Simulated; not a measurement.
C5HF3N2O: results and run times by method

C5HF3N2O (SMILES N#Cc1nc(C(F)(F)F)co1) has 12 atoms, and is taken here as neutral and with spin multiplicity 1. A run at the CCSD(T)/def2-SVP level (159 basis functions) finished in 3.2 min, on 2 threads of an Arm Neoverse V2. Every run below took under five minutes.

Neighbour distances include: C–F 1.35 to 1.36 Å, C–O 1.36 to 1.37 Å, C–N 1.17 to 1.38 Å, C–C 1.38 to 1.50 Å. Single points, computed with an electronic-structure code. Each run used 2 threads of an Arm Neoverse V2.

Method   Basis                       Energy (hartree)  Correlation energy (hartree)  Wall time  Notes
MP2      def2-TZVPP (355 functions)  −674.35031        −2.12014                      31 s       11 frozen orbitals
CCSD(T)  def2-SVP (159 functions)    −673.18353        −1.75897                      3.2 min    11 frozen orbitals

No cost ratio is given, since the runs differ in settings.

Another geometry was used too. Neighbour distances include: C–F 1.34 Å, C–O 1.33 to 1.35 Å, C–N 1.14 to 1.36 Å, C–C 1.37 to 1.49 Å. Single point, run with an electronic-structure code. Settings: def2-SVP (159 functions); no search from other starts. r²SCAN-D4 took 4.8 s on 2 threads of an Arm Neoverse V2. Result: energy −674.51937 hartree, HOMO–LUMO gap 4.52 eV.

The CCSD(T)/def2-SVP run was launched with:
    dft run input.yaml --threads 2 --pin off --max-ram 5220MiB --events-out events.jsonl --progress --plain --runs-dir runs

Each time is the wall time of a single run on a shared host, where other jobs can slow it. The program was a development build of December 2026, and later builds may differ in speed. Unless noted, its times include a search for a lower state from other starts. The results hold for the settings shown, and need not be converged.
